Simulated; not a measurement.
# What PBE and r²SCAN cost for VO

The system is a crystal of composition VO. A run at the r²SCAN level (2 atoms, 16×16×16 k mesh) finished in 6.5 s, on 1 thread of an Intel Xeon Platinum 8488C (Sapphire Rapids).

Cell: 2 atoms, space group F-43m, edges of 3.225 Å, angles of 60°, 11.86 Å³ per atom. Single points with forces and stress, run with an electronic-structure code. Settings: a 16×16×16 k mesh; no spin polarisation. Hardware for each run: 1 thread of an Intel Xeon Platinum 8488C (Sapphire Rapids).

| Method | Basis | Gap (eV) | Pressure (GPa) | Wall time | Notes |
| --- | --- | --- | --- | --- | --- |
| PBE | PAW, 420 eV | none | −8.7 | 3.9 s | also fields on a grid |
| r²SCAN | PAW, 500 eV | none | −12.8 | 6.5 s |  |

No ratio is drawn from the two times, since the runs differ in settings.

The r²SCAN run was launched with `dft run input.yaml --threads 1 --pin off --max-ram 2560MiB --backend cpu --events-out ev --progress --plain --runs-dir out`.

Each time is the wall time of a single run on a host shared with other jobs, which makes it rough. The times of the program are those of a development build of December 2026. Results belong to these settings; their convergence is not shown here.
